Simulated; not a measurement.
# Mg3CdS4: results and run times by method

The system is a crystal of composition Mg3CdS4. A run at the r²SCAN level (8 atoms, 8×8×4 k mesh) needed 19 s, on 4 threads of an Arm Neoverse V2, building on an earlier run.

Cell: 8 atoms, space group P4/mmm, edges of 3.752, 3.752 and 10.632 Å, angles of 90°, 18.71 Å³ per atom. Single points, computed with an electronic-structure code. Settings: no spin polarisation. Hardware for each run: 4 threads of an Arm Neoverse V2.

| Method | Basis | k mesh | Gap (eV) | Pressure (GPa) | Largest force (eV/Å) | Wall time | Notes |
| --- | --- | --- | --- | --- | --- | --- | --- |
| PBE | PAW, 420 eV | 4×4×2 | 1.02 | 0.1 | 0.005 | 1.5 s | also forces and stress |
| r²SCAN | PAW, 500 eV | 8×8×4 | 1.56 | – | – | 19 s | started from an earlier run; also bands on a path |

No ratio is drawn from the two times, since the runs differ in settings.

The r²SCAN run was launched with `dft run input.yaml --threads 4 --pin off --max-ram 8192MiB --backend cpu --events-out ev --progress --plain --runs-dir out`.

Times are wall-clock times, each measured once on a shared host, where other jobs can slow it. The program was a development build of December 2026, and later builds may differ in speed. Gaps are read on the k mesh, which can miss the band edges. Results belong to these settings; their convergence is not shown here.
